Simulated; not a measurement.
# Timings for K2NiPbN6O12: PBE and r²SCAN

The system is a periodic cell of composition K2NiPbN6O12. A run at the r²SCAN level (22 atoms, 4×4×4 k mesh) needed 1.8 min, on 1 thread of an Intel Xeon Platinum 8488C (Sapphire Rapids).

Cell: 22 atoms, space group Fm-3, edges of 7.479 Å, angles of 60°, 13.45 Å³ per atom. Single points with forces, stress, populations and field gradients, run with an electronic-structure code. Settings: a 4×4×4 k mesh; spin-polarised. Each run used 1 thread of an Intel Xeon Platinum 8488C (Sapphire Rapids).

| Method | Basis | Gap (eV) | Pressure (GPa) | Largest force (eV/Å) | Net moment (μB) | Wall time | Notes |
| --- | --- | --- | --- | --- | --- | --- | --- |
| PBE+U | PAW, 420 eV | 1.59 | 2.7 | 0.351 | 2.00 | 58 s | U = 6 eV on Ni |
| r²SCAN | PAW, 500 eV | 1.68 | −2.0 | 0.537 | 2.00 | 1.8 min | also fields on a grid |

No ratio is drawn from the two times, since the runs differ in settings.

The r²SCAN run was launched with `dft run input.yaml --threads 1 --pin off --max-ram 3072MiB --backend cpu --events-out ev --progress --plain --runs-dir out`.

Each time is the wall time of a single run on a host shared with other jobs, which makes it rough. The times of the program are those of a development build of December 2026. With spin, its times can include a search for a lower state. Gaps are read on the k mesh, which can miss the band edges. The results hold for the settings shown, and need not be converged.
